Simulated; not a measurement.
# NaSi2H5: results and run times by method

NaSi2H5 has 8 atoms, and is taken here as neutral and with spin multiplicity 1. A run at the r²SCAN-D4/def2-SVP level (76 basis functions) needed 5.1 s, on 1 thread of an Arm Neoverse V1. Every run below took under ten seconds.

Neighbour distances: Na–Si 2.95 Å, Si–H 1.48 Å, Na–H 1.64 Å. Single points, computed with an electronic-structure code. Each run used 1 thread of an Arm Neoverse V1.

| Method | Basis | Energy (hartree) | Wall time | Notes |
| --- | --- | --- | --- | --- |
| r²SCAN-D4 | def2-SVP (76 functions) | −743.71338 | 5.1 s | no search from other starts |
| HF | STO-3G (32 functions) | −733.67281 | 0.16 s |  |

No cost ratio is given, since the runs differ in settings.

The r²SCAN-D4/def2-SVP run was launched with `dft run input.yaml --threads 1 --pin off --max-ram 2610MiB --events-out events.jsonl --progress --plain --runs-dir runs`.

Each time is the wall time of a single run on a host shared with other jobs, which makes it rough. The program was a development build of December 2026, and later builds may differ in speed. Unless noted, its times include a search for a lower state from other starts. Results belong to these settings; their convergence is not shown here.
